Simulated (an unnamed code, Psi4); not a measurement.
# TiI4 at 11 levels of theory: results, times and hardware

TiI4 has 5 atoms, and is taken here with a charge of +1 and with spin multiplicity 2. A run at the CCSD(T)/def2-TZVPP level (264 basis functions) finished in 4.1 min in the unnamed code, on one NVIDIA H100 GPU and 2 threads of an AMD EPYC 7R13 (Zen 3).

Neighbour distances: Ti–I 2.53 Å. Single points, run with the unnamed code. Settings: unrestricted; core potential.

| Method | Basis | Energy (hartree) | Correlation energy (hartree) | Wall time | Hardware | Notes |
| --- | --- | --- | --- | --- | --- | --- |
| PBE-D4 | def2-TZVPP (264 functions) | −2039.98677 | – | 2.3 min | 2 threads, AMD EPYC 7R13 (Zen 3) |  |
| r²SCAN-D4 | def2-TZVPP (264 functions) | −2040.67011 | – | 4.6 min | 2 threads, AMD EPYC 7R13 (Zen 3) |  |
| B3LYP-D4 | def2-TZVPP (264 functions) | −2040.62243 | – | 4.2 min | 2 threads, AMD EPYC 7R13 (Zen 3) |  |
| PBE0-D4 | def2-TZVPP (264 functions) | −2040.06627 | – | 4.4 min | 2 threads, AMD EPYC 7R13 (Zen 3) |  |
| B2PLYP | def2-TZVPP (264 functions) | −2039.39811 | – | 4.8 min | 2 threads, AMD EPYC 7R13 (Zen 3) | 21 frozen orbitals |
| MP2 | def2-QZVPP (421 functions) | −2038.02691 | −3.07097 | 1.7 min | 1 × NVIDIA H100 + 2 threads, AMD EPYC 7R13 (Zen 3) | 21 frozen orbitals |
| CCSD(T) | def2-TZVPP (264 functions) | −2037.29787 | −2.36239 | 4.1 min | 1 × NVIDIA H100 + 2 threads, AMD EPYC 7R13 (Zen 3) | 21 frozen orbitals |

No ratio to PBE-D4/def2-TZVPP is drawn for the higher levels, because of different hardware or settings or searches for a lower state. ⟨S²⟩ of the unrestricted determinant reaches 1.56, against 0.75 for a pure spin state. The T1 diagnostic reaches 0.057, so coupled cluster is less dependable here than usual.

Neighbour distances: Ti–I 2.53 Å. Single points, computed with Psi4 1.11. Settings: def2-SVP (135 functions); unrestricted; core potential.

| Method | Energy (hartree) | Correlation energy (hartree) | Notes |
| --- | --- | --- | --- |
| HF | −2034.77538 | – | also forces |
| ωB97M-V | −2039.89597 | – |  |
| DSD-PBEP86 | −2037.63121 | – | 21 frozen orbitals; density fitting for correlation |
| MP2 | −2035.51276 | −0.73738 | 21 frozen orbitals |
| MP3 | −2035.50797 | −0.73259 | 21 frozen orbitals |

⟨S²⟩ of the unrestricted determinant reaches 1.57, against 0.75 for a pure spin state.

The CCSD(T)/def2-TZVPP run was launched with `dft run in.yaml --threads 2 --pin off --events-out ev --progress --plain --max-ram 32768MiB --backend cuda --devices 0, --max-vram 18GiB`.

Each time is the wall time of a single run on a host shared with other jobs, which makes it rough. Other jobs may have used the GPU too. The unnamed code was a development build of December 2026, and later builds may differ in speed. Unless noted, its times include a search for a lower state from other starts. The results hold for the settings shown, and need not be converged.
